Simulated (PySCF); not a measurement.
# How long does PBE0 take for C7H10N2Si?

C7H10N2Si (SMILES C=Cc1nncc(C)c1[SiH3]) has 20 atoms, and is taken here as neutral and with spin multiplicity 1. An NMR calculation at the PBE0/pcSseg-1 level (227 basis functions) needed 35 s in PySCF, on 1 thread of an Arm Neoverse V2. Every run below took under a minute.

Neighbour distances include: Si–C 1.89 Å, N–N 1.30 Å, C–N 1.33 to 1.34 Å, C–C 1.34 to 1.50 Å. NMR calculations, run with PySCF 2.14.0 (with in-house routines). Settings: pcSseg-1 (227 functions); density fitting. Each one ran with 1 thread of an Arm Neoverse V2.

| Method | Mean C shielding (ppm) | Mean H shielding (ppm) | HOMO–LUMO gap (eV) | Wall time | Notes |
| --- | --- | --- | --- | --- | --- |
| CAM-B3LYP | 53.0 | 26.32 | 7.44 | 50 s |  |
| PBE0 | 56.2 | 26.09 | 5.19 | 35 s | continuum solvent, dichloromethane |

No cost ratio is given, since the runs differ in settings.

Times are wall-clock times, each measured once on a host shared with other jobs, which makes it rough. The results hold for the settings shown, and need not be converged.
